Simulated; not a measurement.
# The cost of calculations on C2H8BSi

C2H8BSi (SMILES CCB[SiH2]) has 12 atoms, and is taken here as neutral and with spin multiplicity 2. A run at the r²SCAN-D4/def2-SVP level (100 basis functions) finished in 3.6 s, on 2 threads of an Arm Neoverse V2.

Neighbour distances include: B–Si 1.88 Å, C–C 1.54 Å, B–C 1.61 Å, Si–H 1.47 Å. Single points, computed with an electronic-structure code. Settings: unrestricted. Each run used 2 threads of an Arm Neoverse V2.
- r²SCAN-D4 (def2-SVP, 100 functions; no search from other starts): 3.6 s; energy −395.03290 hartree
- HF (STO-3G, 32 functions): 0.14 s; energy −389.38194 hartree

No ratio is drawn from the two times, since the runs differ in settings.

The r²SCAN-D4/def2-SVP run was launched with `dft run input.yaml --threads 2 --pin off --max-ram 4350MiB --events-out events.jsonl --progress --plain --runs-dir runs`.

Each time is the wall time of a single run on a shared host, where other jobs can slow it. The program was a development build of December 2026, and later builds may differ in speed. Unless noted, its times include a search for a lower state from other starts. The results hold for the settings shown, and need not be converged.
